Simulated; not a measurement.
# Al2NH6O4 at 12 levels of theory: results, times and hardware

Al2NH6O4 has 13 atoms, and is taken here as neutral and with spin multiplicity 2. A run at the CCSD(T)/def2-TZVPP level (323 basis functions) took 15 s, on one NVIDIA H100 GPU and 4 threads of an AMD EPYC 7R13 (Zen 3). Every run below took under a minute.

Neighbour distances include: Al–Al 2.83 Å, Al–O 1.70 to 1.85 Å, Al–N 1.77 Å, O–H 0.95 to 0.96 Å. The geometry need not be a minimum. Single points, computed with an electronic-structure code. Settings: unrestricted.

| Method | Basis | Energy (hartree) | Correlation energy (hartree) | Wall time | Hardware | Notes |
| --- | --- | --- | --- | --- | --- | --- |
| BLYP-D4 | def2-TZVPP (323 functions) | −844.57426 | – | 2.2 s | 1 × NVIDIA H100 + 4 threads, AMD EPYC 7R13 (Zen 3) |  |
| PBE-D4 | def2-TZVPP (323 functions) | −843.95788 | – | 2.1 s | 1 × NVIDIA H100 + 4 threads, AMD EPYC 7R13 (Zen 3) |  |
| B97M-V | def2-TZVPP (323 functions) | −844.38953 | – | 3.4 s | 1 × NVIDIA H100 + 4 threads, AMD EPYC 7R13 (Zen 3) |  |
| r²SCAN-D4 | def2-TZVPP (323 functions) | −844.39707 | – | 2.7 s | 1 × NVIDIA H100 + 4 threads, AMD EPYC 7R13 (Zen 3) |  |
| HF | STO-3G (49 functions) | −830.87409 | – | 0.41 s | 4 threads, AMD EPYC 7R13 (Zen 3) |  |
| B3LYP-D4 | def2-TZVPP (323 functions) | −844.67911 | – | 2.1 s | 1 × NVIDIA H100 + 4 threads, AMD EPYC 7R13 (Zen 3) |  |
| PBE0-D4 | def2-TZVPP (323 functions) | −844.00727 | – | 2.1 s | 1 × NVIDIA H100 + 4 threads, AMD EPYC 7R13 (Zen 3) |  |
| ωB97M-V | def2-TZVPP (323 functions) | −844.47588 | – | 3.0 s | 1 × NVIDIA H100 + 4 threads, AMD EPYC 7R13 (Zen 3) |  |
| B2PLYP | def2-TZVPP (323 functions) | −844.15624 | – | 2.7 s | 1 × NVIDIA H100 + 4 threads, AMD EPYC 7R13 (Zen 3) | 15 frozen orbitals |
| MP2 | def2-QZVPP (605 functions) | −843.21280 | −1.43105 | 3.8 s | 1 × NVIDIA H100 + 4 threads, AMD EPYC 7R13 (Zen 3) | 15 frozen orbitals |
| RPA@PBE | def2-TZVPP (323 functions) | −843.71044 | −2.04635 | 3.6 s | 1 × NVIDIA H100 + 4 threads, AMD EPYC 7R13 (Zen 3) | 15 frozen orbitals |
| CCSD(T) | def2-TZVPP (323 functions) | −843.13861 | −1.39062 | 15 s | 1 × NVIDIA H100 + 4 threads, AMD EPYC 7R13 (Zen 3) | 15 frozen orbitals |

No ratio to PBE-D4/def2-TZVPP is drawn for the higher levels, because of different settings or searches for a lower state.

The CCSD(T)/def2-TZVPP run was launched with `dft run in.yaml --threads 4 --pin off --events-out ev --progress --plain --max-ram 41984MiB --backend cuda --devices 0, --max-vram 37GiB`.

Times are wall-clock times, each measured once on a host shared with other jobs, which makes it rough. Other jobs may have used the GPU too. The times of the program are those of a development build of December 2026. Unless noted, its times include a search for a lower state from other starts. The results hold for the settings shown, and need not be converged.
